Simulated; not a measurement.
# SiOCl3 at 11 levels of theory: results, times and hardware

SiOCl3 has 5 atoms, and is taken here with a charge of +1 and with spin multiplicity 1. A run at the CCSD(T)/def2-SVP level (86 basis functions) took 5.4 s, on 1 thread of an Arm Neoverse V1. Every run below took under a minute.

Neighbour distances: Si–Cl 1.96 to 2.30 Å, O–Cl 1.76 Å, Si–O 1.66 Å. Single points, run with an electronic-structure code. Settings: def2-SVP (86 functions). Hardware for each run: 1 thread of an Arm Neoverse V1.

| Method | Energy (hartree) | Correlation energy (hartree) | Wall time | Notes |
| --- | --- | --- | --- | --- |
| PBE | −1743.67744 | – | 2.1 s |  |
| SVWN5 | −1738.34793 | – | 1.2 s |  |
| r²SCAN | −1744.30920 | – | 6.0 s |  |
| HF | −1741.42791 | – | 1.0 s |  |
| CAM-B3LYP | −1744.46710 | – | 3.3 s |  |
| PBE0-D4 | −1743.80702 | – | 2.7 s |  |
| ωB97M-V | −1744.36755 | – | 15 s |  |
| B2PLYP | −1743.82954 | – | 4.8 s | 21 frozen orbitals |
| MP2 | −1742.09881 | −0.67090 | 1.5 s | 21 frozen orbitals |
| RPA@PBE | −1742.43000 | −1.05506 | 3.6 s | 21 frozen orbitals |
| CCSD(T) | −1742.15714 | −0.72923 | 5.4 s | 21 frozen orbitals |

On like hardware and at like settings, B2PLYP took about 2.3 times as long as PBE, MP2 about 0.71 times and RPA@PBE about 1.7 times. A ratio under one can come from fewer iterations or a quieter host. No ratio to PBE is drawn for CCSD(T), since the runs differ in settings. MP2 gives 92 % of the correlation energy of CCSD(T).

The CCSD(T) run was launched with `dft run run.yaml --threads 1 --pin off --max-ram 3480MiB --events-out events.jsonl --progress --plain --runs-dir runs`.

Each time is the wall time of a single run on a shared host, where other jobs can slow it. The times of the program are those of a development build of December 2026. Unless noted, its times include a search for a lower state from other starts. Results belong to these settings; their convergence is not shown here.
